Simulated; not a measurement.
# What PBE0 and CCSD(T) cost for BSnSiO

BSnSiO has 4 atoms, and is taken here as neutral and with spin multiplicity 2. A run at the CCSD(T)/def2-SVP level (72 basis functions) needed 11 s, on 1 thread of an Intel Xeon 6975P-C (Granite Rapids).

Neighbour distances include: Sn–Si 2.64 Å, Sn–O 2.54 Å, B–Sn 2.42 Å, B–Si 1.99 Å. Single points, run with an electronic-structure code. Settings: unrestricted; core potential. Hardware for each run: 1 thread of an Intel Xeon 6975P-C (Granite Rapids).

| Method | Basis | Energy (hartree) | Correlation energy (hartree) | Dipole (D) | Wall time | Notes |
| --- | --- | --- | --- | --- | --- | --- |
| PBE0 | def2-TZVPD (176 functions) | −603.69516 | – | 2.56 | 12 s | also forces |
| MP2 | def2-TZVPP (154 functions) | −602.59865 | −0.71798 | – | 35 s | 11 frozen orbitals |
| CCSD(T) | def2-SVP (72 functions) | −602.12308 | −0.46943 | – | 11 s | 11 frozen orbitals |

No ratio to PBE0/def2-TZVPD is drawn for MP2/def2-TZVPP or CCSD(T)/def2-SVP, since the runs differ in settings.

The CCSD(T)/def2-SVP run was launched with `dft run input.yaml --threads 1 --pin off --max-ram 2610MiB --events-out events.jsonl --progress --plain --runs-dir runs`.

Each time is the wall time of a single run on a host shared with other jobs, which makes it rough. The program was a development build of December 2026, and later builds may differ in speed. Unless noted, its times include a search for a lower state from other starts. The results hold for the settings shown, and need not be converged.
